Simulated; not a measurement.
# ZnGeSiH3 at 2 levels of theory: results, times and hardware

ZnGeSiH3 (SMILES [ZnH2-][Si+]=[GeH]) has 6 atoms, and is taken here as neutral and with spin multiplicity 2. A run at the r²SCAN-D4/def2-SVP level (96 basis functions) took 5.1 s, on 2 threads of an AMD EPYC 7R43 (Zen 3). Every run below took under a minute.

Neighbour distances: Ge–Si 2.36 Å, Zn–Si 2.55 Å, Ge–H 1.62 Å, Zn–H 1.50 to 1.54 Å. Single points, run with an electronic-structure code. Settings: unrestricted. Each one ran with 2 threads of an AMD EPYC 7R43 (Zen 3).
- r²SCAN-D4 (def2-SVP, 96 functions; no search from other starts): 5.1 s; energy −4146.90011 hartree
- HF (STO-3G, 48 functions): 34 s; energy −4096.43141 hartree

No cost ratio is given, since the runs differ in settings. ⟨S²⟩ of the unrestricted determinant reaches 2.72, against 0.75 for a pure spin state.

The r²SCAN-D4/def2-SVP run was launched with `dft run input.yaml --threads 2 --pin off --max-ram 4350MiB --events-out events.jsonl --progress --plain --runs-dir runs`.

Each time is the wall time of a single run on a host shared with other jobs, which makes it rough. The program was a development build of December 2026, and later builds may differ in speed. Unless noted, its times include a search for a lower state from other starts. Results belong to these settings; their convergence is not shown here.
